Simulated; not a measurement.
# What HF and r²SCAN cost for CHGeSi

CHGeSi has 4 atoms, and is taken here with a charge of −1 and with spin multiplicity 1. A run at the r²SCAN-D4/def2-SVPD level (90 basis functions) needed 1.0 s, on 2 threads of an Arm Neoverse V2. Every run below took under ten seconds.

Neighbour distances: Ge–Si 2.28 Å, Si–C 1.72 Å. No bond of normal length joins CGeSi and H, which come within 2.00 Å. Single points, run with an electronic-structure code. Each run used 2 threads of an Arm Neoverse V2.

| Method | Basis | Energy (hartree) | Wall time | Notes |
| --- | --- | --- | --- | --- |
| r²SCAN-D4 | def2-SVPD (90 functions) | −2404.60207 | 1.0 s | no search from other starts |
| HF | STO-3G (33 functions) | −2374.81354 | 0.18 s |  |

No cost ratio is given, since the runs differ in settings.

The r²SCAN-D4/def2-SVPD run was launched with `dft run input.yaml --threads 2 --pin off --max-ram 4350MiB --events-out events.jsonl --progress --plain --runs-dir runs`.

Each time is the wall time of a single run on a host shared with other jobs, which makes it rough. The program was a development build of December 2026, and later builds may differ in speed. Unless noted, its times include a search for a lower state from other starts. Results belong to these settings; their convergence is not shown here.
